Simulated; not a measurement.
# The cost of calculations on ZrH3OF3

ZrH3OF3 has 8 atoms, and is taken here as neutral and with spin multiplicity 1. A run at the CCSD(T)/def2-TZVPP level (222 basis functions) finished in 35 s, on 8 threads of an AMD EPYC 9R45 (Zen 5).

Neighbour distances: Zr–F 1.90 to 1.91 Å, Zr–O 1.90 Å, O–H 0.95 Å, H–H 0.75 Å. No bond of normal length joins ZrHOF3 and H2, which come within 2.73 Å. The geometry need not be a minimum. Single points, computed with an electronic-structure code. Settings: core potential. Each one ran with 8 threads of an AMD EPYC 9R45 (Zen 5).

| Method | Basis | Energy (hartree) | Correlation energy (hartree) | HOMO–LUMO gap (eV) | Wall time | Notes |
| --- | --- | --- | --- | --- | --- | --- |
| LDA | def2-TZVPP (222 functions) | −421.52072 | – | – | 0.35 s |  |
| PBE-D4 | def2-TZVPP (222 functions) | −423.74860 | – | – | 0.50 s |  |
| B97M-V | def2-TZVPP (222 functions) | −423.97186 | – | – | 1.9 s |  |
| r²SCAN-D4 | def2-TZVPP (222 functions) | −423.96426 | – | – | 0.90 s |  |
| B3LYP-D4 | def2-TZVPP (222 functions) | −424.12602 | – | – | 0.65 s |  |
| PBE0-D4 | def2-TZVPP (222 functions) | −423.71169 | – | 9.62 | 0.65 s |  |
| ωB97M-V | def2-TZVPP (222 functions) | −423.90864 | – | – | 1.7 s |  |
| PBE-QIDH | def2-TZVPP (222 functions) | −423.60869 | – | – | 1.2 s | 4 frozen orbitals |
| MP2 | def2-QZVPP (399 functions) | −423.47896 | −1.52213 | – | 2.8 s | 4 frozen orbitals |
| RPA@PBE | def2-TZVPP (222 functions) | −423.90286 | −2.06165 | – | 1.4 s | 4 frozen orbitals |
| CCSD(T) | def2-TZVPP (222 functions) | −423.35486 | −1.42088 | – | 35 s | 4 frozen orbitals |

With matching settings and hardware, PBE-QIDH/def2-TZVPP took about 0.65 times as long as B97M-V/def2-TZVPP, RPA@PBE/def2-TZVPP about 0.73 times and CCSD(T)/def2-TZVPP about 19 times. A ratio under one can come from fewer iterations or a quieter host. No ratio to B97M-V/def2-TZVPP is drawn for B3LYP-D4/def2-TZVPP, PBE0-D4/def2-TZVPP or MP2/def2-QZVPP, because of different settings or a very short run.

The CCSD(T)/def2-TZVPP run was launched with `dft run in.yaml --threads 8 --pin off --events-out ev --progress --plain --max-ram 19148MiB`.

Each time is the wall time of a single run on a shared host, where other jobs can slow it. The program was a development build of December 2026, and later builds may differ in speed. Unless noted, its times include a search for a lower state from other starts. Results belong to these settings; their convergence is not shown here.
